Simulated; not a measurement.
# CH3AlGeSi: results and run times by method

CH3AlGeSi has 7 atoms, and is taken here as neutral and with spin multiplicity 1. A run at the r²SCAN-D4/def2-SVP level (97 basis functions) finished in 5.7 s, on 1 thread of an Intel Xeon at 2.5 GHz (Skylake/Cascade Lake). Every run below took under ten seconds.

Neighbour distances include: Ge–Si 2.42 Å, Al–Ge 2.49 Å, Ge–C 2.04 Å, Si–C 1.85 Å. Single points, computed with an electronic-structure code. Each run used 1 thread of an Intel Xeon at 2.5 GHz (Skylake/Cascade Lake).

| Method | Basis | Energy (hartree) | HOMO–LUMO gap (eV) | Wall time | Notes |
| --- | --- | --- | --- | --- | --- |
| r²SCAN-D4 | def2-SVP (97 functions) | −2648.22016 | 1.93 | 5.7 s | no search from other starts |
| HF | STO-3G (44 functions) | −2615.37579 | – | 1.1 s |  |

No cost ratio is given, since the runs differ in settings.

The r²SCAN-D4/def2-SVP run was launched with `dft run input.yaml --threads 1 --pin off --max-ram 2610MiB --events-out events.jsonl --progress --plain --runs-dir runs`.

Each time is the wall time of a single run on a host shared with other jobs, which makes it rough. The times of the program are those of a development build of December 2026. Unless noted, its times include a search for a lower state from other starts. Results belong to these settings; their convergence is not shown here.
